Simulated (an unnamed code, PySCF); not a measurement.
What r²SCAN and CCSD(T) cost for C5H9BCl2

C5H9BCl2 (SMILES CC(C)=C(C)B(Cl)Cl) has 17 atoms, and is taken here as neutral and with spin multiplicity 1. A run at the CCSD(T)/def2-SVP level (165 basis functions) needed 62 s in the unnamed code, on 4 threads of an Arm Neoverse V1.

Neighbour distances: B–Cl 1.77 Å, C–C 1.37 to 1.52 Å, B–C 1.54 Å, C–H 1.09 to 1.11 Å. Single points, computed with the unnamed code. Hardware for each run: 4 threads of an Arm Neoverse V1.

Method   Basis                       Energy (hartree)  Correlation energy (hartree)  Wall time  Notes
MP2      def2-TZVPP (396 functions)  −1139.76691       −1.32789                      17 s       16 frozen orbitals
CCSD(T)  def2-SVP (165 functions)    −1139.06408       −1.16985                      62 s       16 frozen orbitals

No ratio is drawn from the two times, since the runs differ in settings.

Another geometry was used too. Neighbour distances: B–Cl 1.73 to 1.74 Å, C–C 1.36 to 1.51 Å, B–C 1.55 Å, C–H 1.08 to 1.09 Å. NMR calculation with field gradients, computed with PySCF 2.14.0 (with in-house routines). Settings: pcSseg-1 (195 functions); density fitting; PBE0. Result: mean C shielding 106.9 ppm, mean H shielding 29.48 ppm, HOMO–LUMO gap 5.49 eV.

Neighbour distances: B–Cl 1.73 to 1.74 Å, C–C 1.36 to 1.51 Å, B–C 1.55 Å, C–H 1.08 to 1.09 Å. Single point, run with the unnamed code. Settings: def2-SVP (165 functions); no search from other starts. r²SCAN-D4 took 2.6 s on 4 threads of an Arm Neoverse V1. Result: energy −1140.63834 hartree.

The CCSD(T)/def2-SVP run was launched with:
    dft run input.yaml --threads 4 --pin off --max-ram 7830MiB --events-out events.jsonl --progress --plain --runs-dir runs

Each time is the wall time of a single run on a host shared with other jobs, which makes it rough. The times of the unnamed code are those of a development build of December 2026. Unless noted, its times include a search for a lower state from other starts. Results belong to these settings; their convergence is not shown here.
